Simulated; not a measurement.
Timings for C3H5NO: PBE, CCSD(T) and more

C3H5NO (SMILES C=CC(N)=O) has 10 atoms, and is taken here as neutral and with spin multiplicity 3, which need not be its ground state. A run at the CCSD(T)/def2-SVP level (95 basis functions) took 2.3 min, on 1 thread of an AMD EPYC 7R43 (Zen 3).

Neighbour distances include: C–O 1.21 Å, C–N 1.36 Å, C–C 1.32 to 1.49 Å, N–H 1.00 Å. Single points, computed with an electronic-structure code. Settings: def2-SVP (95 functions); unrestricted. Each run used 1 thread of an AMD EPYC 7R43 (Zen 3).

Method   Energy (hartree)  Correlation energy (hartree)  Wall time  Notes
PBE      −246.67199        –                             25 s
revPBE   −246.89888        –                             21 s
r²SCAN   −246.83428        –                             25 s
HF       −245.52278        –                             8.7 s
HSE06    −246.67462        –                             20 s
PBE0     −246.68736        –                             17 s
ωB97M-V  −246.85836        –                             89 s
B2PLYP   −246.70829        –                             25 s       5 frozen orbitals
MP2      −246.21507        −0.69229                      9.0 s      5 frozen orbitals
RPA@PBE  −246.60076        −1.16423                      44 s       5 frozen orbitals
CCSD(T)  −246.28249        −0.75972                      2.3 min    5 frozen orbitals

No ratio to PBE is drawn for the higher levels, because of different settings or searches for a lower state. MP2 gives 91 % of the correlation energy of CCSD(T).

The CCSD(T) run was launched with:
    dft run molecule.yaml --threads 1 --pin off --max-ram 3480MiB --events-out events.jsonl --progress --plain --runs-dir runs

Times are wall-clock times, each measured once on a host shared with other jobs, which makes it rough. The program was a development build of December 2026, and later builds may differ in speed. Unless noted, its times include a search for a lower state from other starts. Results belong to these settings; their convergence is not shown here.
